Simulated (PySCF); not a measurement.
C6H8O2: results and run times by method

C6H8O2 (SMILES COC1=CCCC1=O) has 16 atoms, and is taken here as neutral and with spin multiplicity 1. A run at the PBE0/def2-SVP level (152 basis functions) took 8.7 s in PySCF, on 1 thread of an Arm Neoverse V1. Every run below took under a minute.

Neighbour distances: C–O 1.21 to 1.42 Å, C–C 1.34 to 1.53 Å, C–H 1.08 to 1.09 Å. NMR calculation with field gradients and fields on a grid, computed with PySCF 2.14.0 (with in-house routines). Settings: pcSseg-1 (176 functions); density fitting; continuum solvent, acetone. B97-2 took 30 s on 1 thread of an Arm Neoverse V1. Result: mean C shielding 80.1 ppm, mean H shielding 27.98 ppm, HOMO–LUMO gap 5.10 eV.

The geometry is the same as above. Single point, run with PySCF 2.14.0 (with in-house routines). Settings: def2-SVP (152 functions); density fitting; continuum solvent, acetone. PBE0 took 8.7 s on 1 thread of an Arm Neoverse V1. Result: energy −383.16138 hartree, HOMO–LUMO gap 5.42 eV, dipole 2.64 D.

Times are wall-clock times, each measured once on a shared host, where other jobs can slow it. The results hold for the settings shown, and need not be converged.
